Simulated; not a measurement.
Timings for Sc2AlB3: PBEsol and r²SCAN

The system is a crystal of composition Sc2AlB3. A relaxation of cell and atoms at the r²SCAN level (12 atoms, 8×8×6 k mesh) needed 16 min, on 2 threads of a virtual AMD Turin (Zen 5).

Starting cell: 12 atoms, space group C2, edges of 4.578, 4.578 and 6.474 Å, angles of 90°, 11.31 Å³ per atom. Relaxation of cell and atoms, run with an electronic-structure code. Settings: plane waves to 500 eV with PAW; an 8×8×6 k mesh; no spin polarisation. r²SCAN took 16 min on 2 threads of a virtual AMD Turin (Zen 5). Result: relaxed volume 12.11 Å³/atom, no gap.

Starting cell: 12 atoms, space group C2, edges of 4.550, 4.550 and 6.434 Å, angles of 90°, 11.10 Å³ per atom. Relaxation of cell and atoms, computed with an electronic-structure code. Settings: plane waves to 420 eV with PAW; an 8×8×6 k mesh; no spin polarisation. PBEsol took 6.9 min on 2 threads of an Arm Neoverse V2. Result: relaxed volume 11.74 Å³/atom, no gap.

The r²SCAN run was launched with:
    dft run input.yaml --threads 2 --pin off --max-ram 5120MiB --backend cpu --events-out ev --progress --plain --runs-dir out

Each time is the wall time of a single run on a host shared with other jobs, which makes it rough. The program was a development build of December 2026, and later builds may differ in speed. Results belong to these settings; their convergence is not shown here.
